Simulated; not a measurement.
# C2H3Sn: results and run times by method

C2H3Sn (SMILES [CH2-][CH]=[Sn]) has 6 atoms, and is taken here with a charge of −1 and with spin multiplicity 3, which need not be its ground state. A run at the CCSD(T)/def2-SVPD level (96 basis functions) needed 1.9 min, on 1 thread of an AMD EPYC (Zen 3). Every run below took under five minutes.

Neighbour distances: Sn–C 2.23 Å, C–C 1.35 Å, C–H 1.10 Å. Single points, run with an electronic-structure code. Settings: unrestricted; core potential. Hardware for each run: 1 thread of an AMD EPYC (Zen 3).
- PBE0 (def2-TZVPD, 157 functions; also forces): 26 s; energy −292.22951 hartree
- MP2 (def2-TZVPPD, 181 functions; 6 frozen orbitals): 36 s; energy −291.46075 hartree, correlation energy −0.61935 hartree
- CCSD(T) (def2-SVPD, 96 functions; 6 frozen orbitals): 1.9 min; energy −291.16750 hartree, correlation energy −0.41930 hartree

No ratio to PBE0/def2-TZVPD is drawn for MP2/def2-TZVPPD or CCSD(T)/def2-SVPD, since the runs differ in settings. The highest filled level lies above zero in at least one run, where the extra charge is then held only by the finite basis.

Another geometry was used too. Neighbour distances: Sn–C 2.18 Å, C–C 1.34 Å, C–H 1.08 to 1.10 Å. Single point, run with an electronic-structure code. Settings: def2-SVPD (96 functions); unrestricted; no search from other starts; core potential. r²SCAN-D4 took 13 s on 1 thread of an AMD EPYC (Zen 3). Result: energy −292.26207 hartree.

The CCSD(T)/def2-SVPD run was launched with `dft run input.yaml --threads 1 --pin off --max-ram 2610MiB --events-out events.jsonl --progress --plain --runs-dir runs`.

Each time is the wall time of a single run on a shared host, where other jobs can slow it. The times of the program are those of a development build of December 2026. Unless noted, its times include a search for a lower state from other starts. The results hold for the settings shown, and need not be converged.
